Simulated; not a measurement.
# How long does r²SCAN take for Co3Al?

The system is a crystal of composition Co3Al. A relaxation of cell and atoms at the r²SCAN level (4 atoms, 12×12×12 k mesh) finished in 6.4 min, on 1 thread of an Intel Xeon at 2.5 GHz (Skylake/Cascade Lake). Every run below took under ten minutes.

Starting cell: 4 atoms, space group Pm-3m, edges of 3.575 Å, angles of 90°, 11.42 Å³ per atom. Relaxations of cell and atoms, run with an electronic-structure code. Further output: populations. Settings: spin-polarised.

| Method | Basis | k mesh | Relaxed volume (Å³/atom) | Gap (eV) | Net moment (μB) | Wall time | Hardware |
| --- | --- | --- | --- | --- | --- | --- | --- |
| PBE | PAW, 420 eV | 12×12×12 | 11.43 | none | 3.88 | 2.4 min | 1 thread, Intel Xeon at 2.5 GHz (Skylake/Cascade Lake) |
| PBEsol | PAW, 420 eV | 12×12×12 | 10.99 | none | 3.81 | 4.5 min | 1 thread, Intel Xeon at 2.5 GHz (Skylake/Cascade Lake) |
| r²SCAN | PAW, 500 eV | 12×12×12 | 11.53 | none | 4.59 | 6.4 min | 1 thread, Intel Xeon at 2.5 GHz (Skylake/Cascade Lake) |
| r²SCAN | PAW, 500 eV | 14×14×14 | 11.53 | none | 4.58 | 2.3 min | 1 thread, Intel Xeon 6975P-C (Granite Rapids) |

No ratio to PBE is drawn for r²SCAN (12×12×12 mesh) or r²SCAN (14×14×14 mesh), since the runs differ in hardware or settings.

The r²SCAN (12×12×12 mesh) run was launched with `dft run input.yaml --threads 1 --pin off --max-ram 2560MiB --backend cpu --events-out ev --progress --plain --runs-dir out`.

Each time is the wall time of a single run on a host shared with other jobs, which makes it rough. The program was a development build of December 2026, and later builds may differ in speed. With spin, its times can include a search for a lower state. Some runs may not have reached the lowest state. The results hold for the settings shown, and need not be converged.
